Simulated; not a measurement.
# What BLYP and CCSD(T) cost for Si2HCl2F3

Si2HCl2F3 (SMILES F[Si](F)(F)[SiH](Cl)Cl) has 8 atoms, and is taken here as neutral and with spin multiplicity 1. A run at the CCSD(T)/def2-TZVPP level (275 basis functions) needed 13 s, on one NVIDIA H100 GPU and 2 threads of an AMD EPYC 7R13 (Zen 3). Every run below took under a minute.

Neighbour distances: Si–Cl 2.04 Å, Si–Si 2.33 Å, Si–F 1.58 Å, Si–H 1.48 Å. Single points, computed with an electronic-structure code. Each run used one NVIDIA H100 GPU and 2 threads of an AMD EPYC 7R13 (Zen 3).

| Method | Basis | Energy (hartree) | Correlation energy (hartree) | HOMO–LUMO gap (eV) | Dipole (D) | Wall time | Notes |
| --- | --- | --- | --- | --- | --- | --- | --- |
| BLYP-D4 | def2-TZVPP (275 functions) | −1800.00617 | – | 5.80 | – | 8.5 s |  |
| revPBE-D4 | def2-TZVPP (275 functions) | −1799.63602 | – | 5.80 | – | 7.0 s |  |
| B97M-V | def2-TZVPP (275 functions) | −1799.52584 | – | 6.28 | – | 9.5 s |  |
| r²SCAN-D4 | def2-TZVPP (275 functions) | −1799.79250 | – | 6.31 | 1.29 | 10 s | also forces |
| HSE06-D4 | def2-TZVPP (275 functions) | −1799.15703 | – | 7.13 | – | 12 s |  |
| PBE0-D4 | def2-TZVPP (275 functions) | −1799.19740 | – | 7.91 | – | 6.5 s |  |
| ωB97X-V | def2-TZVPP (275 functions) | −1799.68901 | – | 12.37 | – | 10 s |  |
| PBE-QIDH | def2-TZVPP (275 functions) | −1798.82483 | – | – | – | 13 s | 23 frozen orbitals |
| MP2 | cc-pV(Q+d)Z (451 functions) | −1797.80504 | −1.47685 | – | – | 9.0 s | 23 frozen orbitals |
| RPA@PBE | def2-TZVPP (275 functions) | −1798.27439 | −2.09433 | – | – | 12 s | 23 frozen orbitals |
| CCSD(T) | def2-TZVPP (275 functions) | −1797.70982 | −1.43349 | – | – | 13 s | 23 frozen orbitals |

No ratio to BLYP-D4/def2-TZVPP is drawn for the higher levels, because of different settings or a GPU on a shared host. A busy host probably lengthened several of these runs.

The CCSD(T)/def2-TZVPP run was launched with `dft run in.yaml --threads 2 --pin off --events-out ev --progress --plain --max-ram 32768MiB --backend cuda --devices 0, --max-vram 18GiB`.

Times are wall-clock times, each measured once on a host shared with other jobs, which makes it rough. Other jobs may have used the GPU too. The times of the program are those of a development build of December 2026. Unless noted, its times include a search for a lower state from other starts. The results hold for the settings shown, and need not be converged.
